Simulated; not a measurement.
AsF at 12 levels of theory: results, times and hardware

AsF has 2 atoms, and is taken here with a charge of −1 and with spin multiplicity 4, which need not be its ground state. A run at the CCSDT(Q)/aug-cc-pVTZ level (105 basis functions) finished in 56 s, on one NVIDIA H100 GPU and 2 threads of an AMD EPYC 7R13 (Zen 3). Every run below took under a minute.

Neighbour distances: As–F 1.85 Å. Single points, computed with an electronic-structure code.

Method    Basis                        Energy (hartree)  Correlation energy (hartree)  Wall time  Hardware                                            Notes
PBE       aug-cc-pVTZ (105 functions)  −2335.34890       –                             2.5 s      1 × NVIDIA H100 + 2 threads, AMD EPYC 7R13 (Zen 3)  unrestricted
r²SCAN    aug-cc-pVTZ (105 functions)  −2335.72258       –                             3.4 s      1 × NVIDIA H100 + 2 threads, AMD EPYC 7R13 (Zen 3)  unrestricted
HF        aug-cc-pVTZ (105 functions)  −2333.69706       –                             6.5 s      1 thread, AMD EPYC 7R13 (Zen 3)                     unrestricted
B3LYP     aug-cc-pVTZ (105 functions)  −2335.81509       –                             4.3 s      1 × NVIDIA H100 + 2 threads, AMD EPYC 7R13 (Zen 3)  unrestricted
PBE0      aug-cc-pVTZ (105 functions)  −2335.40453       –                             4.8 s      1 × NVIDIA H100 + 2 threads, AMD EPYC 7R13 (Zen 3)  unrestricted
ωB97M-V   aug-cc-pVTZ (105 functions)  −2335.62058       –                             8.5 s      1 × NVIDIA H100 + 2 threads, AMD EPYC 7R13 (Zen 3)  unrestricted
B2PLYP    aug-cc-pVTZ (105 functions)  −2335.30991       –                             6.5 s      1 × NVIDIA H100 + 2 threads, AMD EPYC 7R13 (Zen 3)  15 frozen orbitals; unrestricted
MP2       def2-SVPD (61 functions)     −2333.53111       −0.29259                      2.7 s      1 thread, Arm Neoverse V1                           15 frozen orbitals; restricted open-shell
RPA@PBE   aug-cc-pVTZ (105 functions)  −2334.26300       −0.60542                      22 s       1 × NVIDIA H100 + 2 threads, AMD EPYC 7R13 (Zen 3)  15 frozen orbitals; unrestricted
CCSD(T)   aug-cc-pVTZ (105 functions)  −2334.09599       −0.39889                      3.7 s      1 × NVIDIA H100 + 2 threads, AMD EPYC 7R13 (Zen 3)  15 frozen orbitals; unrestricted
CCSDT(Q)  aug-cc-pVTZ (105 functions)  −2334.09744       −0.40034                      56 s       1 × NVIDIA H100 + 2 threads, AMD EPYC 7R13 (Zen 3)  15 frozen orbitals; unrestricted
full CI   STO-3G (23 functions)        −2306.97770       –                             0.45 s     1 thread, Arm Neoverse V1                           15 frozen orbitals; restricted open-shell; also forces

No ratio to PBE/aug-cc-pVTZ is drawn for the higher levels, because of different hardware or settings or searches for a lower state. The highest filled level lies above zero in at least one run, where the extra charge is then held only by the finite basis. CCSDT(Q)/aug-cc-pVTZ lies 1.45 millihartree below CCSD(T)/aug-cc-pVTZ.

The CCSDT(Q)/aug-cc-pVTZ run was launched with:
    dft run in.yaml --threads 2 --pin off --events-out ev --progress --plain --max-ram 23808MiB --backend cuda --devices 0, --max-vram 18GiB

Times are wall-clock times, each measured once on a shared host, where other jobs can slow it. Other jobs may have used the GPU too. The times of the program are those of a development build of December 2026. Unless noted, its times include a search for a lower state from other starts. The results hold for the settings shown, and need not be converged.
